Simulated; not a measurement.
# How long does r²SCAN take for Al2H4F2?

Al2H4F2 (SMILES [F+]=[AlH-][AlH2-][FH+]) has 8 atoms, and is taken here as neutral and with spin multiplicity 1. A run at the r²SCAN-D4/def2-SVP level (84 basis functions) took 2.1 s, on 2 threads of an Intel Xeon Platinum 8259CL (Cascade Lake). Every run below took under ten seconds.

Neighbour distances: Al–Al 2.54 Å, Al–F 1.66 to 2.03 Å, Al–H 1.58 to 1.60 Å, F–H 0.94 Å. Single points, computed with an electronic-structure code. Hardware for each run: 2 threads of an Intel Xeon Platinum 8259CL (Cascade Lake).

| Method | Basis | Energy (hartree) | HOMO–LUMO gap (eV) | Wall time | Notes |
| --- | --- | --- | --- | --- | --- |
| r²SCAN-D4 | def2-SVP (84 functions) | −686.52827 | 3.86 | 2.1 s | no search from other starts |
| HF | STO-3G (32 functions) | −676.39718 | – | 0.27 s |  |

No ratio is drawn from the two times, since the runs differ in settings.

The r²SCAN-D4/def2-SVP run was launched with `dft run input.yaml --threads 2 --pin off --max-ram 5220MiB --events-out events.jsonl --progress --plain --runs-dir runs`.

Times are wall-clock times, each measured once on a shared host, where other jobs can slow it. The times of the program are those of a development build of December 2026. Unless noted, its times include a search for a lower state from other starts. Results belong to these settings; their convergence is not shown here.
